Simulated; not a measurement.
# C5H9BO: results and run times by method

C5H9BO (SMILES C#CCBOCC) has 16 atoms, and is taken here as neutral and with spin multiplicity 1. A run at the r²SCAN-D4/def2-SVP level (143 basis functions) needed 1.4 s, on 4 threads of an Arm Neoverse V2.

Neighbour distances include: C–O 1.41 Å, B–O 1.32 Å, C–C 1.20 to 1.52 Å, B–C 1.61 Å. Single points, computed with an electronic-structure code. Each run used 4 threads of an Arm Neoverse V2.

| Method | Basis | Energy (hartree) | Wall time | Notes |
| --- | --- | --- | --- | --- |
| r²SCAN-D4 | def2-SVP (143 functions) | −295.58848 | 1.4 s | no search from other starts |
| HF | STO-3G (44 functions) | −290.46136 | 0.14 s |  |

No cost ratio is given, since the runs differ in settings.

The r²SCAN-D4/def2-SVP run was launched with `dft run input.yaml --threads 4 --pin off --max-ram 7830MiB --events-out events.jsonl --progress --plain --runs-dir runs`.

Each time is the wall time of a single run on a shared host, where other jobs can slow it. The times of the program are those of a development build of December 2026. Unless noted, its times include a search for a lower state from other starts. The results hold for the settings shown, and need not be converged.
